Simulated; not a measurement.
# The cost of calculations on C2H7AlB

C2H7AlB (SMILES CB[CH][AlH2]) has 11 atoms, and is taken here as neutral and with spin multiplicity 2. A run at the r²SCAN-D4/def2-SVP level (95 basis functions) took 3.3 s, on 2 threads of an Intel Xeon Platinum 8488C (Sapphire Rapids). Every run below took under ten seconds.

Neighbour distances include: Al–C 1.96 Å, B–C 1.50 to 1.59 Å, Al–H 1.55 to 1.56 Å, C–H 1.09 to 1.10 Å. Single points, computed with an electronic-structure code. Settings: unrestricted. Each run used 2 threads of an Intel Xeon Platinum 8488C (Sapphire Rapids).
- r²SCAN-D4 (def2-SVP, 95 functions; no search from other starts): 3.3 s; energy −347.37320 hartree
- HF (STO-3G, 31 functions): 0.31 s; energy −342.22791 hartree

No cost ratio is given, since the runs differ in settings.

The r²SCAN-D4/def2-SVP run was launched with `dft run input.yaml --threads 2 --pin off --max-ram 4350MiB --events-out events.jsonl --progress --plain --runs-dir runs`.

Times are wall-clock times, each measured once on a shared host, where other jobs can slow it. The times of the program are those of a development build of December 2026. Unless noted, its times include a search for a lower state from other starts. The results hold for the settings shown, and need not be converged.
